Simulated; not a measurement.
# The cost of calculations on CH3BrFGaSe

CH3BrFGaSe has 8 atoms, and is taken here with a charge of +1 and with spin multiplicity 2. A run at the BHLYP-D3(BJ)-ATM/cc-pVTZ level (231 basis functions) needed 5.7 min, on 4 threads of an Arm Neoverse V2. Every run below took under ten minutes.

Neighbour distances include: Ga–Br 2.60 Å, Ga–Se 2.16 Å, Ga–C 1.89 Å, Se–H 1.44 Å. No bond of normal length joins F and CH3BrGaSe, which come within 1.82 Å. The geometry need not be a minimum. Single point with forces, run with an electronic-structure code. Settings: cc-pVTZ (231 functions); unrestricted. BHLYP-D3(BJ)-ATM took 5.7 min on 4 threads of an Arm Neoverse V2. Result: energy −7040.01134 hartree.

Another geometry was used too. Neighbour distances include: Ga–Br 2.36 Å, Ga–Se 2.42 Å, Ga–C 2.02 Å, C–F 1.29 Å. The geometry need not be a minimum. Single point, run with an electronic-structure code. Settings: ANO-RCC-VTZP (231 functions); restricted open-shell. ωB97X took 95 s on 4 threads of an Arm Neoverse V2. Result: energy −7119.86772 hartree.

The BHLYP-D3(BJ)-ATM/cc-pVTZ run was launched with `dft run in.yaml --threads 4 --pin off --events-out ev --progress --plain --max-ram 10444MiB`.

Each time is the wall time of a single run on a host shared with other jobs, which makes it rough. The program was a development build of December 2026, and later builds may differ in speed. Unless noted, its times include a search for a lower state from other starts. Results belong to these settings; their convergence is not shown here.
